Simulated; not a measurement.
# Timings for LiNHSF: HF and r²SCAN

LiNHSF (SMILES [F][Li-][N+]#[SH]) has 5 atoms, and is taken here as neutral and with spin multiplicity 1. A run at the r²SCAN-D4/def2-SVP level (60 basis functions) finished in 1.0 s, on 2 threads of an Intel Xeon at 2.7 GHz. Every run below took under ten seconds.

Neighbour distances: N–S 1.46 Å, Li–F 1.57 Å, Li–N 1.94 Å, S–H 1.47 Å. Single points, computed with an electronic-structure code. Each one ran with 2 threads of an Intel Xeon at 2.7 GHz.
- r²SCAN-D4 (def2-SVP, 60 functions; no search from other starts): 1.0 s; energy −560.50476 hartree
- HF (STO-3G, 25 functions): 0.27 s; energy −552.73662 hartree

No cost ratio is given, since the runs differ in settings.

The r²SCAN-D4/def2-SVP run was launched with `dft run input.yaml --threads 2 --pin off --max-ram 4350MiB --events-out events.jsonl --progress --plain --runs-dir runs`.

Each time is the wall time of a single run on a shared host, where other jobs can slow it. The program was a development build of December 2026, and later builds may differ in speed. Unless noted, its times include a search for a lower state from other starts. The results hold for the settings shown, and need not be converged.
